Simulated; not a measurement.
# What LDA and PBE0 cost for CH3F3OTi

CH3F3OTi has 9 atoms, and is taken here with a charge of +1 and with spin multiplicity 2. A run at the PBE0/def2-SVPD level (170 basis functions) needed 31 s, on 2 threads of an AMD EPYC 9R45 (Zen 5). Every run below took under a minute.

Neighbour distances: Ti–F 1.74 Å, Ti–O 1.73 Å, C–O 1.39 Å, C–H 1.10 Å. Single point, run with an electronic-structure code. Settings: def2-SVPD (170 functions); unrestricted. PBE0 took 31 s on 2 threads of an AMD EPYC 9R45 (Zen 5). Result: energy −1262.96545 hartree.

Another geometry was used too. Neighbour distances: Ti–F 1.76 Å, Ti–O 1.73 Å, C–O 1.39 Å, C–H 1.09 Å. Single point with forces, run with an electronic-structure code. Settings: 6-31G* (110 functions); unrestricted. LDA took 12 s on 4 threads of an Arm Neoverse V1. Result: energy −1259.09997 hartree.

The PBE0/def2-SVPD run was launched with `dft run input.yaml --threads 2 --pin off --max-ram 5220MiB --events-out events.jsonl --progress --plain --runs-dir runs`.

Each time is the wall time of a single run on a shared host, where other jobs can slow it. The program was a development build of December 2026, and later builds may differ in speed. Unless noted, its times include a search for a lower state from other starts. Results belong to these settings; their convergence is not shown here.
